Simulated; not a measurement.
# What PBE and r²SCAN cost for NaOsSe2

The system is a crystal of composition NaOsSe2. A run at the r²SCAN level (4 atoms, 6×6×6 k mesh) needed 18 s, on 4 threads of an Intel Xeon Platinum 8175M (Skylake). Every run below took under a minute.

Cell: 4 atoms, space group R-3m, edges of 7.316 Å, angles of 30.4°, 22.27 Å³ per atom. Single points with forces, stress and populations, computed with an electronic-structure code. Settings: a 6×6×6 k mesh; spin-polarised.
- PBE+U (plane waves to 420 eV with PAW; U = 8 eV on Os): 21 s on 2 threads of an Arm Neoverse N1; gap 0.09 eV, pressure 14.1 GPa, largest force 2.382 eV/Å, net moment 4.99 μB
- r²SCAN (plane waves to 500 eV with PAW): 18 s on 4 threads of an Intel Xeon Platinum 8175M (Skylake); no gap, pressure −7.4 GPa, largest force 1.299 eV/Å, net moment 1.00 μB

No ratio is drawn from the two times, since the runs differ in hardware and settings. The forces show that the atoms are well away from equilibrium.

The r²SCAN run was launched with `dft run input.yaml --threads 4 --pin off --max-ram 6144MiB --backend cpu --events-out ev --progress --plain --runs-dir out`.

Each time is the wall time of a single run on a shared host, where other jobs can slow it. The times of the program are those of a development build of December 2026. Gaps are read on the k mesh, which can miss the band edges. Results belong to these settings; their convergence is not shown here.
